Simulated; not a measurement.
# C2H2FZn at 2 levels of theory: results, times and hardware

C2H2FZn has 6 atoms, and is taken here as neutral and with spin multiplicity 2. A run at the r²SCAN-D4/def2-SVP level (83 basis functions) took 2.7 s, on 1 thread of an Intel Xeon 6975P-C (Granite Rapids). Every run below took under ten seconds.

Neighbour distances: C–F 1.38 Å, C–C 1.30 Å, C–H 1.07 to 1.13 Å. No bond of normal length joins C2H2F and Zn, which come within 2.06 Å. Single points, run with an electronic-structure code. Settings: unrestricted. Each run used 1 thread of an Intel Xeon 6975P-C (Granite Rapids).

| Method | Basis | Energy (hartree) | Wall time | Notes |
| --- | --- | --- | --- | --- |
| r²SCAN-D4 | def2-SVP (83 functions) | −1956.00813 | 2.7 s | no search from other starts |
| HF | STO-3G (35 functions) | −1931.29617 | 7.8 s |  |

No cost ratio is given, since the runs differ in settings. ⟨S²⟩ of the unrestricted determinant reaches 3.09, against 0.75 for a pure spin state.

The r²SCAN-D4/def2-SVP run was launched with `dft run input.yaml --threads 1 --pin off --max-ram 2610MiB --events-out events.jsonl --progress --plain --runs-dir runs`.

Each time is the wall time of a single run on a shared host, where other jobs can slow it. The times of the program are those of a development build of December 2026. Unless noted, its times include a search for a lower state from other starts. The results hold for the settings shown, and need not be converged.
